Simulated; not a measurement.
# The cost of calculations on AlAsH3Cl3

AlAsH3Cl3 has 8 atoms, and is taken here with a charge of +1 and with spin multiplicity 2. A run at the B2GP-PLYP/cc-pVTZ level (221 basis functions) took 2.3 min, on 4 threads of an Arm Neoverse V1. Every run below took under five minutes.

Neighbour distances: Al–As 2.58 Å, Al–Cl 2.10 Å, As–H 1.50 Å. Single point, computed with an electronic-structure code. Settings: cc-pVTZ (221 functions); unrestricted. B2GP-PLYP (29 frozen orbitals) took 2.3 min on 4 threads of an Arm Neoverse V1. Result: energy −3859.43180 hartree.

Another geometry was used too. Neighbour distances: Al–As 2.39 Å, Al–Cl 1.83 to 2.00 Å, As–H 1.48 to 1.85 Å. The geometry need not be a minimum. Single point, computed with an electronic-structure code. Settings: cc-pVDZ (114 functions); unrestricted. r²SCAN0-D3(BJ) took 24 s on 4 threads of an Arm Neoverse V1. Result: energy −3860.25429 hartree.

The B2GP-PLYP/cc-pVTZ run was launched with `dft run in.yaml --threads 4 --pin off --events-out ev --progress --plain --max-ram 10444MiB`.

Each time is the wall time of a single run on a host shared with other jobs, which makes it rough. The times of the program are those of a development build of December 2026. Unless noted, its times include a search for a lower state from other starts. Results belong to these settings; their convergence is not shown here.
